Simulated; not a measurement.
# Ga16P15O: results and run times by method

The system is a supercell of composition Ga16P15O with a charge of +1 per cell. A run at the HSE06 level (32 atoms, 1×1×1 shifted k mesh) finished in 10 s, on one NVIDIA H100 GPU and 2 threads of an AMD EPYC 7R13 (Zen 3), building on an earlier run.

Cell: 32 atoms, edges of 9.442 Å, angles of 109.5°, 20.25 Å³ per atom. Single points with forces, computed with an electronic-structure code. Settings: a 1×1×1 shifted k mesh; no spin polarisation. Each one ran with one NVIDIA H100 GPU and 2 threads of an AMD EPYC 7R13 (Zen 3).

| Method | Basis | Gap (eV) | Largest force (eV/Å) | Wall time | Notes |
| --- | --- | --- | --- | --- | --- |
| PBE | PAW (an earlier set), 550 eV | 1.20 | 0.008 | 3.1 s |  |
| r²SCAN | PAW (an earlier set), 500 eV | 1.49 | 0.023 | 3.1 s |  |
| HSE06 | PAW (an earlier set), 420 eV | 2.04 | 0.054 | 10 s | started from an earlier run; also populations and analysis of states |

No ratio to PBE is drawn for r²SCAN or HSE06, since the runs differ in settings. At one k point in this cell, the results of HSE06 may be off.

Times are wall-clock times, each measured once on a host shared with other jobs, which makes it rough. Other jobs may have used the GPU too. The times of the program are those of a development build of December 2026. Gaps lie between the cell's highest filled and lowest empty level on the k mesh. The 1×1×1 mesh is coarse, and a denser one would cost more. The results hold for the settings shown, and need not be converged.
